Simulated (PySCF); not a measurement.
Sm2OCl2: results and run times by method

Sm2OCl2 has 5 atoms, and is taken here as neutral and with spin multiplicity 1. A run at the B3LYP level (112 basis functions) finished in 22 s in PySCF, on 2 threads of an Intel Xeon at 2.5 GHz (Skylake/Cascade Lake), building on an earlier run. Every run below took under a minute.

Neighbour distances: Sm–Sm 4.29 Å, Sm–Cl 2.68 Å, Sm–O 2.15 Å. Single points with forces, computed with PySCF 2.14.0. Settings: Sm lcecp-0-SVP with ECP52, O def2-SVP, Cl def2-SVP (112 functions); density fitting; 6 f electrons in the core, outside the multiplicity; started from an earlier run. Hardware for each run: 2 threads of an Intel Xeon at 2.5 GHz (Skylake/Cascade Lake).

Method  Energy (hartree)  HOMO–LUMO gap (eV)  Wall time
BLYP    −1053.16931       2.77                27 s
BP86    −1053.43748       3.21                26 s
HF      −1050.72848       9.57                15 s
B3LYP   −1053.29244       4.29                22 s

No ratio to BLYP is drawn for B3LYP, because of a start from an earlier run.

The B3LYP run was launched with:
    OMP_NUM_THREADS=2 python run.py

Times are wall-clock times, each measured once on a host shared with other jobs, which makes it rough. Results belong to these settings; their convergence is not shown here.
